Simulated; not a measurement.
# AlSi16C15: results and run times by method

The system is a supercell of composition AlSi16C15 with a charge of −1 per cell. A run at the HSE06 level (32 atoms, 1×1×1 shifted k mesh) finished in 7.3 s, on one NVIDIA H100 GPU and 2 threads of an AMD EPYC 7R13 (Zen 3), building on an earlier run. Every run below took under ten seconds.

Cell: 32 atoms, edges of 7.586 Å, angles of 109.5°, 10.50 Å³ per atom. Single points with forces, computed with an electronic-structure code. Settings: a 1×1×1 shifted k mesh; no spin polarisation. Hardware for each run: one NVIDIA H100 GPU and 2 threads of an AMD EPYC 7R13 (Zen 3).

| Method | Basis | Gap (eV) | Largest force (eV/Å) | Wall time | Notes |
| --- | --- | --- | --- | --- | --- |
| LDA | PAW (an earlier set), 420 eV | 1.95 | 0.056 | 2.8 s |  |
| PBE | PAW (an earlier set), 550 eV | 1.99 | 0.003 | 2.0 s |  |
| r²SCAN | PAW (an earlier set), 500 eV | 2.29 | 0.257 | 3.0 s |  |
| HSE06 | PAW (an earlier set), 420 eV | – | 0.138 | 7.3 s | started from an earlier run; also populations and analysis of states |

No ratio to PBE is drawn for r²SCAN or HSE06, since the runs differ in settings. At one k point in this cell, the results of HSE06 may be off.

Each time is the wall time of a single run on a host shared with other jobs, which makes it rough. Other jobs may have used the GPU too. The program was a development build of December 2026, and later builds may differ in speed. Gaps lie between the cell's highest filled and lowest empty level on the k mesh. The 1×1×1 mesh is coarse, and a denser one would cost more. Results belong to these settings; their convergence is not shown here.
